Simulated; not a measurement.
# What PBE0 and CCSD(T) cost for Ge2SiH4

Ge2SiH4 has 7 atoms, and is taken here as neutral and with spin multiplicity 1. A run at the CCSD(T)/def2-TZVP level (157 basis functions) finished in 20 s, on 2 threads of an Intel Xeon 6975P-C (Granite Rapids). Every run below took under a minute.

Neighbour distances: Ge–Ge 2.25 Å, Ge–Si 2.41 Å, Ge–H 1.74 to 1.83 Å, Si–H 1.49 Å. Single points, computed with an electronic-structure code. Hardware for each run: 2 threads of an Intel Xeon 6975P-C (Granite Rapids).

| Method | Basis | Energy (hartree) | Correlation energy (hartree) | HOMO–LUMO gap (eV) | Dipole (D) | Wall time | Notes |
| --- | --- | --- | --- | --- | --- | --- | --- |
| PBE0 | def2-TZVPD (187 functions) | −4445.22201 | – | 3.50 | 0.85 | 4.5 s | also forces |
| CCSD(T) | def2-TZVP (157 functions) | −4442.60584 | −0.66149 | – | – | 20 s | 23 frozen orbitals |

No ratio is drawn from the two times, since the runs differ in settings.

The CCSD(T)/def2-TZVP run was launched with `dft run input.yaml --threads 2 --pin off --max-ram 4350MiB --events-out events.jsonl --progress --plain --runs-dir runs`.

Each time is the wall time of a single run on a shared host, where other jobs can slow it. The times of the program are those of a development build of December 2026. Unless noted, its times include a search for a lower state from other starts. Results belong to these settings; their convergence is not shown here.
